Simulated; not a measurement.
# The cost of calculations on RuF3

RuF3 has 4 atoms, and is taken here with a charge of +1 and with spin multiplicity 3, which need not be its ground state. A run at the PBE0-D4/def2-TZVP level (133 basis functions) took 4.9 s, on 4 threads of an Arm Neoverse V2.

Neighbour distances: Ru–F 1.82 Å. Single points, computed with an electronic-structure code. Settings: def2-TZVP (133 functions); unrestricted; no search from other starts; core potential. Hardware for each run: 4 threads of an Arm Neoverse V2.

| Method | Energy (hartree) | Wall time | Notes |
| --- | --- | --- | --- |
| PBE-D4 | −393.96475 | 3.7 s | started from an earlier run |
| r²SCAN-D4 | −394.12051 | 14 s | started from an earlier run |
| PBE0-D4 | −393.87533 | 4.9 s |  |

No ratio to PBE-D4 is drawn for r²SCAN-D4 or PBE0-D4, because of different settings or a start from an earlier run.

The PBE0-D4 run was launched with `dft run in.yaml --threads 4 --pin off --events-out ev --progress --plain --max-ram 3916MiB`.

Each time is the wall time of a single run on a shared host, where other jobs can slow it. The times of the program are those of a development build of December 2026. Results belong to these settings; their convergence is not shown here.
